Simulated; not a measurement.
# How long does r²SCAN take for C2H2Ga2?

C2H2Ga2 (SMILES [Ga][C]#[C][GaH2]) has 6 atoms, and is taken here as neutral and with spin multiplicity 1. A run at the r²SCAN-D4/def2-SVP level (102 basis functions) finished in 2.0 s, on 2 threads of an Arm Neoverse V1.

Neighbour distances: Ga–C 1.95 to 2.12 Å, C–C 1.23 Å, Ga–H 1.58 Å. Single points, computed with an electronic-structure code. Each one ran with 2 threads of an Arm Neoverse V1.

| Method | Basis | Energy (hartree) | Wall time | Notes |
| --- | --- | --- | --- | --- |
| r²SCAN-D4 | def2-SVP (102 functions) | −3926.42139 | 2.0 s | no search from other starts |
| HF | STO-3G (48 functions) | −3877.57739 | 3.3 s |  |

No ratio is drawn from the two times, since the runs differ in settings.

The r²SCAN-D4/def2-SVP run was launched with `dft run input.yaml --threads 2 --pin off --max-ram 4350MiB --events-out events.jsonl --progress --plain --runs-dir runs`.

Times are wall-clock times, each measured once on a shared host, where other jobs can slow it. The program was a development build of December 2026, and later builds may differ in speed. Unless noted, its times include a search for a lower state from other starts. The results hold for the settings shown, and need not be converged.
